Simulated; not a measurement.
# The cost of calculations on C3H8Cl3HfN

C3H8Cl3HfN (SMILES CC(C)[NH][Hf]([Cl])([Cl])[Cl]) has 16 atoms, and is taken here as neutral and with spin multiplicity 1. A run at the CCSD(T)/def2-TZVPP level (418 basis functions) needed 34 s, on one NVIDIA H100 GPU and 5 threads of an AMD EPYC 7R13 (Zen 3). Every run below took under a minute.

Neighbour distances include: Hf–Cl 2.34 to 2.35 Å, Hf–N 1.99 Å, C–N 1.46 Å, C–C 1.52 Å. Single points, computed with an electronic-structure code. Settings: core potential. Hardware for each run: one NVIDIA H100 GPU and 5 threads of an AMD EPYC 7R13 (Zen 3).

| Method | Basis | Energy (hartree) | Correlation energy (hartree) | HOMO–LUMO gap (eV) | Dipole (D) | Wall time | Notes |
| --- | --- | --- | --- | --- | --- | --- | --- |
| LDA | def2-TZVPP (418 functions) | −1596.77833 | – | 3.82 | – | 12 s |  |
| revPBE-D4 | def2-TZVPP (418 functions) | −1602.69842 | – | 3.95 | – | 11 s |  |
| B97M-V | def2-TZVPP (418 functions) | −1602.57487 | – | 4.51 | – | 14 s |  |
| r²SCAN-D4 | def2-TZVPP (418 functions) | −1602.75884 | – | 4.38 | 3.42 | 11 s | also forces |
| HSE06-D4 | def2-TZVPP (418 functions) | −1602.22300 | – | 5.30 | – | 10 s |  |
| PBE0-D4 | def2-TZVPP (418 functions) | −1602.25839 | – | 6.08 | – | 10 s |  |
| r²SCANh-D4 | def2-TZVPP (418 functions) | −1602.73000 | – | 5.19 | – | 10 s |  |
| B2PLYP | def2-TZVPP (418 functions) | −1602.27341 | – | – | – | 12 s | 19 frozen orbitals |
| MP2 | def2-QZVPP (759 functions) | −1600.93449 | −1.78000 | – | – | 14 s | 19 frozen orbitals |
| RPA@PBE | def2-TZVPP (418 functions) | −1601.61328 | −2.60900 | – | – | 28 s | 19 frozen orbitals |
| CCSD(T) | def2-TZVPP (418 functions) | −1600.87981 | −1.77185 | – | – | 34 s | 19 frozen orbitals |

No ratio to LDA/def2-TZVPP is drawn for the higher levels, because of different settings or a GPU on a shared host.

The CCSD(T)/def2-TZVPP run was launched with `dft run in.yaml --threads 5 --pin off --events-out ev --progress --plain --max-ram 66560MiB --backend cuda --devices 0, --max-vram 37GiB`.

Each time is the wall time of a single run on a shared host, where other jobs can slow it. Other jobs may have used the GPU too. The program was a development build of December 2026, and later builds may differ in speed. Unless noted, its times include a search for a lower state from other starts. The results hold for the settings shown, and need not be converged.
